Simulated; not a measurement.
# Timings for Cu5: PBE, MP2 and more

Cu5 has 5 atoms, and is taken here as neutral and with spin multiplicity 4, which need not be its ground state. A run at the MP2/def2-TZVP level (225 basis functions) took 17 s, on 4 threads of an Arm Neoverse V2, building on an earlier run. Every run below took under a minute.

Neighbour distances: Cu–Cu 2.36 to 2.50 Å. Single points, computed with an electronic-structure code. Settings: def2-TZVP (225 functions); unrestricted; no search from other starts; started from an earlier run. Each one ran with 4 threads of an Arm Neoverse V2.
- PBE-D4: 10 s; energy −8201.50299 hartree
- r²SCAN-D4: 28 s; energy −8202.63297 hartree
- B3LYP-D4: 19 s; energy −8202.92460 hartree
- PBE0-D4: 21 s; energy −8201.44881 hartree
- MP2 (45 frozen orbitals): 17 s; energy −8196.84231 hartree, correlation energy −2.20061 hartree

No ratio to PBE-D4 is drawn for the higher levels, because of a start from an earlier run.

The MP2 run was launched with `dft run in.yaml --threads 4 --pin off --events-out ev --progress --plain --max-ram 4787MiB`.

Each time is the wall time of a single run on a host shared with other jobs, which makes it rough. The program was a development build of December 2026, and later builds may differ in speed. The results hold for the settings shown, and need not be converged.
